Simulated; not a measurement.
# How long does r²SCAN take for Ti6AsN8?

The system is a supercell of composition Ti6AsN8. A run at the r²SCAN level (15 atoms, 4×4×4 k mesh) needed 6.2 s, on 8 threads of an Intel Xeon 6975P-C (Granite Rapids). Every run below took under ten seconds.

Cell: 15 atoms, edges of 6.006 Å, angles of 60°, 10.21 Å³ per atom. Single points with forces, computed with an electronic-structure code. Settings: a 4×4×4 k mesh; no spin polarisation. Each run used 8 threads of an Intel Xeon 6975P-C (Granite Rapids).

| Method | Basis | Gap (eV) | Largest force (eV/Å) | Wall time |
| --- | --- | --- | --- | --- |
| LDA | PAW (an earlier set), 420 eV | none | 0.304 | 3.3 s |
| PBEsol | PAW (an earlier set), 420 eV | none | 0.117 | 3.5 s |
| r²SCAN | PAW (an earlier set), 500 eV | none | 0.349 | 6.2 s |

No ratio to LDA is drawn for r²SCAN, since the runs differ in settings.

The r²SCAN run was launched with `dft run input.yaml --threads 8 --pin off --max-ram 19783MiB --backend cpu --events-out ev --progress --plain --runs-dir out`.

Each time is the wall time of a single run on a host shared with other jobs, which makes it rough. The program was a development build of December 2026, and later builds may differ in speed. The results hold for the settings shown, and need not be converged.
